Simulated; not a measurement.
What r²SCAN and CCSD(T) cost for ScN3H6

ScN3H6 has 10 atoms, and is taken here as neutral and with spin multiplicity 1. A run at the CCSD(T)/def2-SVP level (103 basis functions) took 7.5 s, on 2 threads of an Intel Xeon 6975P-C (Granite Rapids).

Neighbour distances: Sc–N 1.96 to 2.21 Å, N–N 1.36 to 1.44 Å, Sc–H 1.85 Å, N–H 1.02 to 1.03 Å. Single points, run with an electronic-structure code. Each one ran with 2 threads of an Intel Xeon 6975P-C (Granite Rapids).

Method   Basis                       Energy (hartree)  Correlation energy (hartree)  Wall time  Notes
MP2      def2-TZVPP (241 functions)  −927.55624        −0.94364                      4.8 s      8 frozen orbitals
CCSD(T)  def2-SVP (103 functions)    −927.12151        −0.80802                      7.5 s      8 frozen orbitals

No cost ratio is given, since the runs differ in settings.

Another geometry was used too. Neighbour distances: Sc–N 2.06 to 2.43 Å, N–N 1.39 to 1.49 Å, Sc–H 1.79 Å, N–H 1.03 Å. Single point, computed with an electronic-structure code. Settings: def2-SVP (103 functions); no search from other starts. r²SCAN-D4 took 1.0 s on 2 threads of an Intel Xeon 6975P-C (Granite Rapids). Result: energy −928.14131 hartree, HOMO–LUMO gap 3.03 eV.

The CCSD(T)/def2-SVP run was launched with:
    dft run input.yaml --threads 2 --pin off --max-ram 5220MiB --events-out events.jsonl --progress --plain --runs-dir runs

Each time is the wall time of a single run on a shared host, where other jobs can slow it. The times of the program are those of a development build of December 2026. Unless noted, its times include a search for a lower state from other starts. Results belong to these settings; their convergence is not shown here.
